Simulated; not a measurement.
The cost of calculations on BSi32

The system is a supercell of composition BSi32 with a charge of −1 per cell. A run at the HSE06 level (33 atoms, 1×1×1 shifted k mesh) finished in 8.5 s, on one NVIDIA H100 GPU and 2 threads of an AMD EPYC 7R13 (Zen 3), building on an earlier run. Every run below took under ten seconds.

Cell: 33 atoms, edges of 9.474 Å, angles of 109.5°, 19.84 Å³ per atom. Single points with forces, run with an electronic-structure code. Settings: a 1×1×1 shifted k mesh; no spin polarisation. Each run used one NVIDIA H100 GPU and 2 threads of an AMD EPYC 7R13 (Zen 3).

Method  Basis        Gap (eV)  Largest force (eV/Å)  Wall time  Notes
PBE     PAW, 550 eV  0.73      0.031                 3.4 s
r²SCAN  PAW, 500 eV  0.86      0.288                 2.9 s
HSE06   PAW, 420 eV  –         0.234                 8.5 s      started from an earlier run; also populations and analysis of states

No ratio to PBE is drawn for r²SCAN or HSE06, since the runs differ in settings. At one k point in this cell, the results of HSE06 may be off.

Each time is the wall time of a single run on a host shared with other jobs, which makes it rough. Other jobs may have used the GPU too. The times of the program are those of a development build of December 2026. Gaps lie between the cell's highest filled and lowest empty level on the k mesh. The 1×1×1 mesh is coarse, and a denser one would cost more. Results belong to these settings; their convergence is not shown here.
